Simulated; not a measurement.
# Mo2Se3 at 2 levels of theory: results, times and hardware

The system is a crystal of composition Mo2Se3. A run at the r²SCAN level (5 atoms, 12×12×12 k mesh) finished in 52 s, on 1 thread of an Intel Xeon 6975P-C (Granite Rapids). Every run below took under five minutes.

Cell: 5 atoms, space group R-3m, edges of 12.032 Å, angles of 15.3°, 21.16 Å³ per atom. Single points with forces and stress, run with an electronic-structure code. Settings: a 12×12×12 k mesh; no spin polarisation. Each run used 1 thread of an Intel Xeon 6975P-C (Granite Rapids).

| Method | Basis | Gap (eV) | Pressure (GPa) | Largest force (eV/Å) | Wall time | Notes |
| --- | --- | --- | --- | --- | --- | --- |
| PBE | PAW, 420 eV | none | 0.0 | 0.000 | 89 s | also bands on a path, DOS, Bader charges, populations and fields on a grid |
| r²SCAN | PAW, 500 eV | none | −1.3 | 0.293 | 52 s |  |

No cost ratio is given, since the runs differ in settings.

The r²SCAN run was launched with `dft run input.yaml --threads 1 --pin off --max-ram 2560MiB --backend cpu --events-out ev --progress --plain --runs-dir out`.

Each time is the wall time of a single run on a host shared with other jobs, which makes it rough. The times of the program are those of a development build of December 2026. Results belong to these settings; their convergence is not shown here.
